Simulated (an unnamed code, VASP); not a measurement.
# The cost of calculations on Al31

The system is a supercell of composition Al31. A relaxation of the atoms at the r²SCAN level (31 atoms, 2×2×2 k mesh) needed 79 s in the unnamed code, on 4 threads of an Arm Neoverse N1.

Starting cell: 31 atoms, edges of 8.100 Å, angles of 90°, 17.14 Å³ per atom. Relaxation of the atoms, computed with the unnamed code. Settings: plane waves to 500 eV with PAW (an earlier set); a 2×2×2 k mesh; no spin polarisation. r²SCAN took 79 s on 4 threads of an Arm Neoverse N1. Result: no gap.

Another structure of this composition, at the start: 31 atoms, edges of 8.080 Å, angles of 90°, 17.02 Å³ per atom. Relaxation of the atoms, computed with VASP 6.6.1. Settings: plane waves to 400 eV with PAW (Al); a 6×6×6 k mesh; no spin polarisation; LDA. Result: no gap.

The r²SCAN run was launched with `dft run input.yaml --threads 4 --pin off --max-ram 10240MiB --backend cpu --events-out ev --progress --plain --runs-dir out`.

Each time is the wall time of a single run on a host shared with other jobs, which makes it rough. The times of the unnamed code are those of a development build of December 2026. The results hold for the settings shown, and need not be converged.
